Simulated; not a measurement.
How long does CCSD(T) take for C4H5BrN2?

C4H5BrN2 (SMILES Cn1ccnc1Br) has 12 atoms, and is taken here as neutral and with spin multiplicity 1. A run at the CCSD(T)/def2-SVP level (141 basis functions) took 58 s, on 2 threads of an Arm Neoverse V2. Every run below took under a minute.

Neighbour distances: C–Br 1.88 Å, C–N 1.31 to 1.45 Å, C–C 1.39 Å, C–H 1.10 to 1.11 Å. Single points, computed with an electronic-structure code. Each one ran with 2 threads of an Arm Neoverse V2.

Method   Basis                       Energy (hartree)  Correlation energy (hartree)  Wall time  Notes
MP2      def2-TZVPP (304 functions)  −2837.09750       −1.32991                      13 s       15 frozen orbitals
CCSD(T)  def2-SVP (141 functions)    −2836.32565       −1.16658                      58 s       15 frozen orbitals

No cost ratio is given, since the runs differ in settings.

Another geometry was used too. Neighbour distances: C–Br 1.86 Å, C–N 1.30 to 1.44 Å, C–C 1.37 Å, C–H 1.07 to 1.09 Å. Single point, computed with an electronic-structure code. Settings: def2-SVP (141 functions); no search from other starts. r²SCAN-D4 took 3.6 s on 2 threads of an Arm Neoverse V2. Result: energy −2838.42005 hartree, HOMO–LUMO gap 5.38 eV.

The CCSD(T)/def2-SVP run was launched with:
    dft run input.yaml --threads 2 --pin off --max-ram 5220MiB --events-out events.jsonl --progress --plain --runs-dir runs

Each time is the wall time of a single run on a host shared with other jobs, which makes it rough. The program was a development build of December 2026, and later builds may differ in speed. Unless noted, its times include a search for a lower state from other starts. The results hold for the settings shown, and need not be converged.
